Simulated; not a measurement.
Timings for C3H2F: PBE, CCSD(T) and more

C3H2F (SMILES [CH+]=C=CF) has 6 atoms, and is taken here with a charge of +1 and with spin multiplicity 1. A run at the CCSD(T)/def2-TZVPP level (152 basis functions) needed 7.5 s, on 2 threads of an Intel Xeon 6975P-C (Granite Rapids). Every run below took under ten seconds.

Neighbour distances: C–F 1.26 Å, C–C 1.21 to 1.36 Å, C–H 1.08 to 1.09 Å. Single points, run with an electronic-structure code. Settings: def2-TZVPP (152 functions). Each run used 2 threads of an Intel Xeon 6975P-C (Granite Rapids).

Method     Energy (hartree)  Correlation energy (hartree)  HOMO–LUMO gap (eV)  Wall time  Notes
PBE-D4     −214.77690        –                             –                   0.65 s
r²SCAN-D4  −214.90308        –                             –                   1.1 s
B3LYP-D4   −215.02190        –                             –                   0.90 s
PBE0-D4    −214.77447        –                             5.16                0.80 s
ωB97M-V    −214.94420        –                             –                   2.1 s
CCSD(T)    −214.60568        −0.71959                      –                   7.5 s      4 frozen orbitals

On like hardware and at like settings, ωB97M-V took about 2.0 times as long as r²SCAN-D4, and CCSD(T) about 7.2 times. No ratio to r²SCAN-D4 is drawn for B3LYP-D4 or PBE0-D4, because of a very short run.

The CCSD(T) run was launched with:
    dft run in.yaml --threads 2 --pin off --events-out ev --progress --plain --max-ram 4352MiB

Times are wall-clock times, each measured once on a host shared with other jobs, which makes it rough. The times of the program are those of a development build of December 2026. Unless noted, its times include a search for a lower state from other starts. Results belong to these settings; their convergence is not shown here.
